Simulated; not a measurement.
# What HF and r²SCAN cost for C4H2ClF3N2

C4H2ClF3N2 (SMILES FC(F)(F)n1ccc(Cl)n1) has 12 atoms, and is taken here as neutral and with spin multiplicity 1. A run at the r²SCAN-D4/def2-SVP level (154 basis functions) took 8.1 s, on 2 threads of an Intel Xeon at 2.5 GHz (Skylake/Cascade Lake). Every run below took under ten seconds.

Neighbour distances include: C–Cl 1.69 Å, C–F 1.33 Å, N–N 1.34 Å, C–N 1.31 to 1.41 Å. Single points, run with an electronic-structure code. Each one ran with 2 threads of an Intel Xeon at 2.5 GHz (Skylake/Cascade Lake).

| Method | Basis | Energy (hartree) | HOMO–LUMO gap (eV) | Wall time | Notes |
| --- | --- | --- | --- | --- | --- |
| r²SCAN-D4 | def2-SVP (154 functions) | −1021.98438 | 5.37 | 8.1 s | no search from other starts |
| HF | STO-3G (56 functions) | −1006.92899 | – | 1.5 s |  |

No ratio is drawn from the two times, since the runs differ in settings.

The r²SCAN-D4/def2-SVP run was launched with `dft run input.yaml --threads 2 --pin off --max-ram 5220MiB --events-out events.jsonl --progress --plain --runs-dir runs`.

Times are wall-clock times, each measured once on a host shared with other jobs, which makes it rough. The times of the program are those of a development build of December 2026. Unless noted, its times include a search for a lower state from other starts. The results hold for the settings shown, and need not be converged.
